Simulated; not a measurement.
# How long does r²SCAN take for CH8Si2Sn?

CH8Si2Sn has 12 atoms, and is taken here as neutral and with spin multiplicity 1. A run at the r²SCAN-D4/def2-SVP level (116 basis functions) finished in 1.2 s, on 2 threads of an Intel Xeon 6975P-C (Granite Rapids).

Neighbour distances: Sn–Si 2.75 to 2.77 Å, Si–C 1.76 Å, Si–H 1.47 to 1.49 Å, C–H 1.08 Å. No bond of normal length joins its 5 pieces, which come within 0.87 Å. Single points, run with an electronic-structure code. Each run used 2 threads of an Intel Xeon 6975P-C (Granite Rapids).

| Method | Basis | Energy (hartree) | Wall time | Notes |
| --- | --- | --- | --- | --- |
| r²SCAN-D4 | def2-SVP (116 functions) | −835.72578 | 1.2 s | no search from other starts; core potential |
| HF | STO-3G (58 functions) | −6576.08278 | 0.48 s |  |

No cost ratio is given, since the runs differ in settings.

The r²SCAN-D4/def2-SVP run was launched with `dft run input.yaml --threads 2 --pin off --max-ram 4350MiB --events-out events.jsonl --progress --plain --runs-dir runs`.

Each time is the wall time of a single run on a host shared with other jobs, which makes it rough. The times of the program are those of a development build of December 2026. Unless noted, its times include a search for a lower state from other starts. The results hold for the settings shown, and need not be converged.
